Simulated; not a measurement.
# How long does r²SCAN take for Lu3Os?

The system is a crystal of composition Lu3Os. A relaxation of cell and atoms at the r²SCAN level (16 atoms, 6×4×6 k mesh) took 26 min, on 4 threads of an Arm Neoverse V1.

Starting cell: 16 atoms, space group Pnma, edges of 7.290, 8.848 and 6.161 Å, angles of 90°, 24.84 Å³ per atom. Relaxations of cell and atoms, computed with an electronic-structure code. Settings: a 6×4×6 k mesh; no spin polarisation.

| Method | Basis | Relaxed volume (Å³/atom) | Gap (eV) | Wall time | Hardware |
| --- | --- | --- | --- | --- | --- |
| PBE | PAW, 420 eV | 24.74 | none | 7.6 min | 4 threads, Intel Xeon 6975P-C (Granite Rapids) |
| r²SCAN | PAW, 500 eV | 24.33 | none | 26 min | 4 threads, Arm Neoverse V1 |

No ratio is drawn from the two times, since the runs differ in hardware and settings.

The r²SCAN run was launched with `dft run input.yaml --threads 4 --pin off --max-ram 8192MiB --backend cpu --events-out ev --progress --plain --runs-dir out`.

Each time is the wall time of a single run on a shared host, where other jobs can slow it. The times of the program are those of a development build of December 2026. The results hold for the settings shown, and need not be converged.
